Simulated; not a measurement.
# How long does PBE0 take for Ru3O5?

Ru3O5 has 8 atoms, and is taken here with a charge of +1 and with spin multiplicity 2. A run at the PBE0-D4/def2-TZVP level (275 basis functions) finished in 66 s, on 4 threads of an Arm Neoverse V2. Every run below took under five minutes.

Neighbour distances: Ru–Ru 2.75 to 2.78 Å, Ru–O 1.61 to 1.91 Å. Single points, computed with an electronic-structure code. Settings: def2-TZVP (275 functions); unrestricted; no search from other starts; core potential. Hardware for each run: 4 threads of an Arm Neoverse V2.
- PBE-D4 (started from an earlier run): 9.5 s; energy −660.53984 hartree
- r²SCAN-D4 (started from an earlier run): 21 s; energy −660.71883 hartree
- PBE0-D4: 66 s; energy −660.25282 hartree

No ratio to PBE-D4 is drawn for r²SCAN-D4 or PBE0-D4, because of different settings or a start from an earlier run. ⟨S²⟩ of the unrestricted determinant reaches 1.33, against 0.75 for a pure spin state.

The PBE0-D4 run was launched with `dft run in.yaml --threads 4 --pin off --events-out ev --progress --plain --max-ram 4787MiB`.

Times are wall-clock times, each measured once on a shared host, where other jobs can slow it. The program was a development build of December 2026, and later builds may differ in speed. Results belong to these settings; their convergence is not shown here.
